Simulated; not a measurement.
# CH3BFGa: results and run times by method

CH3BFGa has 7 atoms, and is taken here as neutral and with spin multiplicity 1. A run at the CCSD(T)/def2-TZVPP level (183 basis functions) needed 75 s, on 2 threads of an Arm Neoverse V1.

Neighbour distances include: Ga–C 2.38 Å, Ga–B 2.40 Å, C–F 1.41 Å, B–C 1.45 Å. Single points, computed with an electronic-structure code. Hardware for each run: 2 threads of an Arm Neoverse V1.

| Method | Basis | Energy (hartree) | Correlation energy (hartree) | HOMO–LUMO gap (eV) | Dipole (D) | Wall time | Notes |
| --- | --- | --- | --- | --- | --- | --- | --- |
| LDA | def2-TZVPP (183 functions) | −2085.17533 | – | 2.82 | – | 1.4 s |  |
| revPBE-D4 | def2-TZVPP (183 functions) | −2089.31808 | – | 2.90 | – | 2.5 s |  |
| B97M-V | def2-TZVPP (183 functions) | −2089.09452 | – | 3.15 | – | 11 s |  |
| r²SCAN-D4 | def2-TZVPP (183 functions) | −2089.39418 | – | 3.22 | 1.87 | 6.0 s | also forces |
| HSE06-D4 | def2-TZVPP (183 functions) | −2089.04978 | – | 3.82 | – | 3.6 s |  |
| PBE0-D4 | def2-TZVPP (183 functions) | −2089.05867 | – | 4.58 | – | 3.4 s |  |
| r²SCANh-D4 | def2-TZVPP (183 functions) | −2089.37409 | – | 3.85 | – | 5.5 s |  |
| PBE-QIDH | def2-TZVPP (183 functions) | −2088.68441 | – | – | – | 6.5 s | 12 frozen orbitals |
| MP2 | def2-QZVPP (350 functions) | −2088.07503 | −1.02326 | – | – | 22 s | 12 frozen orbitals |
| RPA@PBE | def2-TZVPP (183 functions) | −2088.11342 | −1.16987 | – | – | 6.0 s | 12 frozen orbitals |
| CCSD(T) | def2-TZVPP (183 functions) | −2087.78871 | −0.78397 | – | – | 75 s | 12 frozen orbitals |

On like hardware and at like settings, PBE-QIDH/def2-TZVPP took about 4.6 times as long as LDA/def2-TZVPP, RPA@PBE/def2-TZVPP about 4.3 times and CCSD(T)/def2-TZVPP about 53 times. No ratio to LDA/def2-TZVPP is drawn for r²SCAN-D4/def2-TZVPP or MP2/def2-QZVPP, since the runs differ in settings.

The CCSD(T)/def2-TZVPP run was launched with `dft run in.yaml --threads 2 --pin off --events-out ev --progress --plain --max-ram 4352MiB`.

Each time is the wall time of a single run on a host shared with other jobs, which makes it rough. The program was a development build of December 2026, and later builds may differ in speed. Unless noted, its times include a search for a lower state from other starts. Results belong to these settings; their convergence is not shown here.
